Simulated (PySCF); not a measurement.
# What KT3 and PBE0 cost for C4H6O4S

C4H6O4S (SMILES CS(=O)(=O)C=CC(=O)O) has 15 atoms, and is taken here as neutral and with spin multiplicity 1. An NMR calculation at the PBE0/pcSseg-1 level (190 basis functions) took 44 s in PySCF, on 1 thread of an Arm Neoverse N1. Every run below took under a minute.

Neighbour distances include: S–O 1.43 to 1.44 Å, C–S 1.80 to 1.81 Å, C–O 1.20 to 1.33 Å, C–C 1.32 to 1.49 Å. NMR calculations, computed with PySCF 2.14.0 (with in-house routines). Settings: density fitting. Hardware for each run: 1 thread of an Arm Neoverse N1.

| Method | Basis | Mean C shielding (ppm) | Mean H shielding (ppm) | HOMO–LUMO gap (eV) | Wall time | Notes |
| --- | --- | --- | --- | --- | --- | --- |
| KT3 | pcSseg-0 (97 functions) | 64.7 | 28.07 | 3.90 | 13 s | continuum solvent, chloroform |
| PBE0 | pcSseg-1 (190 functions) | 58.6 | 26.87 | 6.19 | 44 s | also field gradients |
| X3LYP | 6-31++G** (202 functions) | 75.6 | 27.12 | 5.93 | 46 s | also fields on a grid |

No ratio to KT3/pcSseg-0 is drawn for PBE0/pcSseg-1 or X3LYP/6-31++G**, since the runs differ in settings.

Each time is the wall time of a single run on a shared host, where other jobs can slow it. Results belong to these settings; their convergence is not shown here.
